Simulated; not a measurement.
# Timings for Al6As: PBE, CCSD(T) and more

Al6As has 7 atoms, and is taken here as neutral and with spin multiplicity 2. A run at the CCSD(T)/def2-SVP level (140 basis functions) needed 40 s, on 4 threads of an Arm Neoverse V2, building on an earlier run. Every run below took under five minutes.

Neighbour distances: Al–As 2.44 to 2.57 Å, Al–Al 2.56 to 3.01 Å. Single points, run with an electronic-structure code. Settings: unrestricted. Each one ran with 4 threads of an Arm Neoverse V2.

| Method | Basis | Energy (hartree) | Correlation energy (hartree) | Dipole (D) | Wall time | Notes |
| --- | --- | --- | --- | --- | --- | --- |
| BLYP-D4 | def2-TZVP (270 functions) | −3690.64289 | – | – | 12 s | no search from other starts; started from an earlier run |
| PBE-D4 | def2-TZVP (270 functions) | −3689.46278 | – | – | 12 s | no search from other starts; started from an earlier run |
| r²SCAN-D4 | def2-TZVP (270 functions) | −3690.40541 | – | – | 35 s | no search from other starts; started from an earlier run |
| HF | 6-31G (105 functions) | −3685.15169 | – | – | 3.3 s | no search from other starts |
| B3LYP-D4 | 6-31G (105 functions) | −3690.13308 | – | – | 6.5 s | no search from other starts |
| PBE0 | x2c-TZVPPall (300 functions) | −3717.16141 | – | 0.52 | 67 s | density fitting; also forces |
| B2PLYP | def2-TZVP (270 functions) | −3689.46925 | – | – | 44 s | 39 frozen orbitals; no search from other starts; started from an earlier run |
| MP2 | def2-TZVP (270 functions) | −3686.42497 | −0.70510 | – | 23 s | 39 frozen orbitals; no search from other starts; started from an earlier run |
| RPA@PBE | def2-TZVP (270 functions) | −3686.79107 | −1.17651 | – | 18 s | 39 frozen orbitals; no search from other starts; started from an earlier run |
| CCSD(T) | def2-SVP (140 functions) | −3685.60724 | −0.67805 | – | 40 s | 39 frozen orbitals; no search from other starts; started from an earlier run |

At the same numerical settings on the same kind of machine, B3LYP-D4/6-31G took about 2.0 times as long as HF/6-31G. No ratio to HF/6-31G is drawn for the other higher levels, since the runs differ in settings. ⟨S²⟩ of the unrestricted determinant reaches 2.23, against 0.75 for a pure spin state. The T1 diagnostic reaches 0.064, so coupled cluster is less dependable here than usual.

The CCSD(T)/def2-SVP run was launched with `dft run in.yaml --threads 4 --pin off --events-out ev --progress --plain --max-ram 4787MiB`.

Each time is the wall time of a single run on a host shared with other jobs, which makes it rough. The times of the program are those of a development build of December 2026. Unless noted, its times include a search for a lower state from other starts. Results belong to these settings; their convergence is not shown here.
